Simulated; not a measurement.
How long does r²SCAN take for CuGeSiH3?

CuGeSiH3 has 6 atoms, and is taken here as neutral and with spin multiplicity 1. A run at the r²SCAN-D4/def2-SVP level (96 basis functions) needed 1.8 s, on 2 threads of an Intel Xeon Platinum 8488C (Sapphire Rapids).

Neighbour distances include: Cu–Ge 2.39 Å, Ge–Si 2.37 Å, Ge–H 1.59 Å, Cu–H 1.50 Å. Single points, computed with an electronic-structure code. Each run used 2 threads of an Intel Xeon Platinum 8488C (Sapphire Rapids).

Method     Basis                    Energy (hartree)  HOMO–LUMO gap (eV)  Wall time  Notes
r²SCAN-D4  def2-SVP (96 functions)  −4008.07937       0.68                1.8 s      no search from other starts
HF         STO-3G (48 functions)    −3959.32635       –                   4.2 s

No cost ratio is given, since the runs differ in settings.

The r²SCAN-D4/def2-SVP run was launched with:
    dft run input.yaml --threads 2 --pin off --max-ram 4350MiB --events-out events.jsonl --progress --plain --runs-dir runs

Times are wall-clock times, each measured once on a host shared with other jobs, which makes it rough. The program was a development build of December 2026, and later builds may differ in speed. Unless noted, its times include a search for a lower state from other starts. Results belong to these settings; their convergence is not shown here.
